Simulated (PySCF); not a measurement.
# How long does HSE06 take for C6H9O?

C6H9O (SMILES C#C[C+](C)COC) has 16 atoms, and is taken here with a charge of +1 and with spin multiplicity 1. An NMR calculation at the HSE06/IGLO-II level (208 basis functions) finished in 38 s in PySCF, on 1 thread of an Arm Neoverse V2.

Neighbour distances: C–O 1.38 to 1.42 Å, C–C 1.21 to 1.47 Å, C–H 1.06 to 1.11 Å. NMR calculations with field gradients and a triplet excitation, run with PySCF 2.14.0 (with in-house routines). Settings: density fitting. Each run used 1 thread of an Arm Neoverse V2.

| Method | Basis | Mean C shielding (ppm) | Mean H shielding (ppm) | HOMO–LUMO gap (eV) | Wall time | Notes |
| --- | --- | --- | --- | --- | --- | --- |
| HCTH407 | 6-31G (81 functions) | 76.9 | 27.57 | 1.30 | 13 s |  |
| HSE06 | IGLO-II (208 functions) | 56.5 | 26.91 | 2.84 | 38 s | continuum solvent, tetrahydrofuran |
| PBE0 | pcSseg-1 (164 functions) | 52.4 | 26.43 | 3.32 | 24 s | also fields on a grid |

No ratio to HCTH407/6-31G is drawn for HSE06/IGLO-II or PBE0/pcSseg-1, since the runs differ in settings.

Times are wall-clock times, each measured once on a host shared with other jobs, which makes it rough. Results belong to these settings; their convergence is not shown here.
